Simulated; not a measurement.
What HF and r²SCAN cost for C5H10ClF

C5H10ClF (SMILES CC(C)(CF)CCl) has 17 atoms, and is taken here as neutral and with spin multiplicity 1. A run at the r²SCAN-D4/def2-SVP level (152 basis functions) needed 1.9 s, on 4 threads of an Arm Neoverse V2. Every run below took under ten seconds.

Neighbour distances: C–Cl 1.78 Å, C–F 1.37 Å, C–C 1.53 Å, C–H 1.09 to 1.10 Å. Single points, run with an electronic-structure code. Each run used 4 threads of an Arm Neoverse V2.

Method     Basis                     Energy (hartree)  Wall time  Notes
r²SCAN-D4  def2-SVP (152 functions)  −756.03996        1.9 s      no search from other starts
HF         STO-3G (49 functions)     −745.48934        0.18 s

No cost ratio is given, since the runs differ in settings.

The r²SCAN-D4/def2-SVP run was launched with:
    dft run input.yaml --threads 4 --pin off --max-ram 7830MiB --events-out events.jsonl --progress --plain --runs-dir runs

Each time is the wall time of a single run on a shared host, where other jobs can slow it. The program was a development build of December 2026, and later builds may differ in speed. Unless noted, its times include a search for a lower state from other starts. Results belong to these settings; their convergence is not shown here.
